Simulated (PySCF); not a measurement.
The cost of calculations on C4H6Se

C4H6Se (SMILES C=C[Se]C=C) has 11 atoms, and is taken here as neutral and with spin multiplicity 1. An NMR calculation at the PBE0/pcSseg-1 level (139 basis functions) finished in 46 s in PySCF, on 1 thread of an Intel Xeon at 2.5 GHz. Every run below took under a minute.

Neighbour distances: C–Se 1.89 Å, C–C 1.33 Å, C–H 1.09 to 1.10 Å. NMR calculations, run with PySCF 2.14.0 (with in-house routines). Settings: pcSseg-1 (139 functions); density fitting. Each one ran with 1 thread of an Intel Xeon at 2.5 GHz.

Method  Mean C shielding (ppm)  Mean H shielding (ppm)  HOMO–LUMO gap (eV)  Wall time  Notes
KT2     59.4                    25.58                   4.00                42 s
PBE0    50.2                    25.45                   5.89                46 s       also field gradients and fields on a grid

No ratio is drawn from the two times, since the runs differ in settings.

Times are wall-clock times, each measured once on a host shared with other jobs, which makes it rough. The results hold for the settings shown, and need not be converged.
